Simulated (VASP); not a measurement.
# What LDA and r²SCAN cost for ZnTl3

The system is a crystal of composition ZnTl3. A relaxation of cell and atoms at the r²SCAN level (4 atoms, 5×5×5 k mesh) needed 7.0 min in VASP, with 1 MPI rank on an Intel Xeon.

Starting cell: 4 atoms, space group Fm-3m, edges of 5.416 Å, angles of 60°, 28.09 Å³ per atom. Relaxations of cell and atoms, run with VASP 6.6.1. Settings: no spin polarisation.
- LDA (plane waves to 500 eV with PAW (Tl_d, Zn); 6×6×6 mesh): 3.7 min with 1 MPI rank on an Intel Xeon Platinum 8259CL (Cascade Lake); relaxed volume 24.85 Å³/atom, no gap
- PBEsol (plane waves to 500 eV with PAW (Tl_d, Zn); 5×5×5 mesh): 56 s with 1 MPI rank on an AMD EPYC (Zen 5); relaxed volume 25.95 Å³/atom, no gap
- r²SCAN (plane waves to 550 eV with PAW (Tl_d, Zn); 5×5×5 mesh): 7.0 min with 1 MPI rank on an Intel Xeon; relaxed volume 27.39 Å³/atom, no gap

No ratio to LDA is drawn for r²SCAN, since the runs differ in hardware and settings. The time of r²SCAN includes a first relaxation with PBE, which took 97 s.

Each step of the r²SCAN run was launched with `mpirun -np 1 vasp_std > vasp.out`.

Times are wall-clock times, each measured once on a shared host, where other jobs can slow it. Results belong to these settings; their convergence is not shown here.
